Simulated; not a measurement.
# Timings for BSiN2H7O: SVWN5 and PBE0

BSiN2H7O has 12 atoms, and is taken here with a charge of −1 and with spin multiplicity 2. A run at the PBE0-D3(BJ)/cc-pVTZ-DK level (252 basis functions) needed 42 s, on 4 threads of an Arm Neoverse V1. Every run below took under a minute.

Neighbour distances include: Si–O 1.63 Å, B–O 1.39 Å, B–N 1.41 to 1.42 Å, Si–H 1.48 to 1.49 Å. Single points, computed with an electronic-structure code. Each run used 4 threads of an Arm Neoverse V1.

| Method | Basis | Energy (hartree) | Wall time | Notes |
| --- | --- | --- | --- | --- |
| SVWN5 | def2-TZVPD (257 functions) | −500.64223 | 9.0 s | unrestricted |
| PBE0-D3(BJ) | cc-pVTZ-DK (252 functions) | −503.83618 | 42 s | restricted open-shell; also forces |

No cost ratio is given, since the runs differ in settings.

The PBE0-D3(BJ)/cc-pVTZ-DK run was launched with `dft run in.yaml --threads 4 --pin off --events-out ev --progress --plain --max-ram 10444MiB`.

Times are wall-clock times, each measured once on a host shared with other jobs, which makes it rough. The program was a development build of December 2026, and later builds may differ in speed. Unless noted, its times include a search for a lower state from other starts. The results hold for the settings shown, and need not be converged.
